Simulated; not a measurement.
# The cost of calculations on Au3Al

The system is a crystal of composition Au3Al. A relaxation of cell and atoms at the r²SCAN level (4 atoms, 4×4×4 k mesh) took 19 s, on 1 thread of an Arm Neoverse V2. Every run below took under a minute.

Starting cell: 4 atoms, space group Fm-3m, edges of 4.663 Å, angles of 60°, 17.93 Å³ per atom. Relaxations of cell and atoms, run with an electronic-structure code. Settings: a 4×4×4 k mesh; no spin polarisation. Hardware for each run: 1 thread of an Arm Neoverse V2.

| Method | Basis | Relaxed volume (Å³/atom) | Gap (eV) | Wall time |
| --- | --- | --- | --- | --- |
| PBE | PAW, 420 eV | 17.28 | none | 6.9 s |
| r²SCAN | PAW, 500 eV | 16.83 | none | 19 s |

No ratio is drawn from the two times, since the runs differ in settings.

The r²SCAN run was launched with `dft run input.yaml --threads 1 --pin off --max-ram 3072MiB --backend cpu --events-out ev --progress --plain --runs-dir out`.

Times are wall-clock times, each measured once on a shared host, where other jobs can slow it. The program was a development build of December 2026, and later builds may differ in speed. Results belong to these settings; their convergence is not shown here.
